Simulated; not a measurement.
# Timings for Si2NH8F3: PBE, CCSD(T) and more

Si2NH8F3 has 14 atoms, and is taken here as neutral and with spin multiplicity 1. A run at the CCSD(T)/def2-TZVPP level (320 basis functions) finished in 9.0 s, on one NVIDIA H100 GPU and 5 threads of an AMD EPYC 7R13 (Zen 3). Every run below took under ten seconds.

Neighbour distances: Si–F 1.61 Å, Si–N 2.10 Å, Si–H 1.48 to 1.49 Å, N–H 1.01 Å. No bond of normal length joins SiNH4F3 and SiH4, which come within 2.98 Å. The geometry need not be a minimum. Single points, run with an electronic-structure code.

| Method | Basis | Energy (hartree) | Correlation energy (hartree) | HOMO–LUMO gap (eV) | Wall time | Hardware | Notes |
| --- | --- | --- | --- | --- | --- | --- | --- |
| BLYP-D4 | def2-TZVPP (320 functions) | −938.40996 | – | – | 8.5 s | 1 × NVIDIA H100 + 5 threads, AMD EPYC 7R13 (Zen 3) |  |
| PBE-D4 | def2-TZVPP (320 functions) | −937.78927 | – | – | 6.0 s | 1 × NVIDIA H100 + 5 threads, AMD EPYC 7R13 (Zen 3) |  |
| B97M-V | def2-TZVPP (320 functions) | −938.18885 | – | – | 8.5 s | 1 × NVIDIA H100 + 5 threads, AMD EPYC 7R13 (Zen 3) |  |
| r²SCAN-D4 | def2-TZVPP (320 functions) | −938.24939 | – | – | 7.0 s | 1 × NVIDIA H100 + 5 threads, AMD EPYC 7R13 (Zen 3) |  |
| HF | STO-3G (46 functions) | −923.71729 | – | – | 0.25 s | 5 threads, AMD EPYC 7R13 (Zen 3) |  |
| B3LYP-D4 | def2-TZVPP (320 functions) | −938.52180 | – | – | 5.5 s | 1 × NVIDIA H100 + 5 threads, AMD EPYC 7R13 (Zen 3) |  |
| PBE0-D4 | def2-TZVPP (320 functions) | −937.85705 | – | 8.87 | 5.5 s | 1 × NVIDIA H100 + 5 threads, AMD EPYC 7R13 (Zen 3) |  |
| ωB97M-V | def2-TZVPP (320 functions) | −938.30161 | – | – | 7.5 s | 1 × NVIDIA H100 + 5 threads, AMD EPYC 7R13 (Zen 3) |  |
| B2PLYP | def2-TZVPP (320 functions) | −938.01141 | – | – | 4.2 s | 1 × NVIDIA H100 + 5 threads, AMD EPYC 7R13 (Zen 3) | 14 frozen orbitals |
| MP2 | def2-QZVPP (608 functions) | −937.07700 | −1.36729 | – | 6.0 s | 1 × NVIDIA H100 + 5 threads, AMD EPYC 7R13 (Zen 3) | 14 frozen orbitals |
| RPA@PBE | def2-TZVPP (320 functions) | −937.60667 | −2.01821 | – | 6.5 s | 1 × NVIDIA H100 + 5 threads, AMD EPYC 7R13 (Zen 3) | 14 frozen orbitals |
| CCSD(T) | def2-TZVPP (320 functions) | −937.01496 | −1.34133 | – | 9.0 s | 1 × NVIDIA H100 + 5 threads, AMD EPYC 7R13 (Zen 3) | 14 frozen orbitals |

No ratio to PBE-D4/def2-TZVPP is drawn for the higher levels, because of different settings or a GPU on a shared host. A busy host probably lengthened several of these runs.

The CCSD(T)/def2-TZVPP run was launched with `dft run in.yaml --threads 5 --pin off --events-out ev --progress --plain --max-ram 66560MiB --backend cuda --devices 0, --max-vram 37GiB`.

Each time is the wall time of a single run on a host shared with other jobs, which makes it rough. Other jobs may have used the GPU too. The program was a development build of December 2026, and later builds may differ in speed. Unless noted, its times include a search for a lower state from other starts. Results belong to these settings; their convergence is not shown here.
